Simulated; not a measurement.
# How long does r²SCAN take for GaBi2O3?

The system is a crystal of composition GaBi2O3. A run at the r²SCAN level (6 atoms, 10×10×4 k mesh) took 60 s, on 1 thread of an AMD EPYC (Zen 3). Every run below took under five minutes.

Cell: 6 atoms, space group P-4m2, edges of 3.182, 3.182 and 10.978 Å, angles of 90°, 18.52 Å³ per atom. Single points with forces and stress, computed with an electronic-structure code. Settings: a 10×10×4 k mesh; no spin polarisation. Each run used 1 thread of an AMD EPYC (Zen 3).

| Method | Basis | Gap (eV) | Pressure (GPa) | Largest force (eV/Å) | Wall time | Notes |
| --- | --- | --- | --- | --- | --- | --- |
| PBE | PAW, 420 eV | none | 0.0 | 0.002 | 4.8 min | also bands on a path, DOS, Bader charges, populations and fields on a grid |
| r²SCAN | PAW, 500 eV | none | −3.8 | 0.376 | 60 s |  |

No cost ratio is given, since the runs differ in settings.

The r²SCAN run was launched with `dft run input.yaml --threads 1 --pin off --max-ram 2560MiB --backend cpu --events-out ev --progress --plain --runs-dir out`.

Times are wall-clock times, each measured once on a host shared with other jobs, which makes it rough. The times of the program are those of a development build of December 2026. The results hold for the settings shown, and need not be converged.
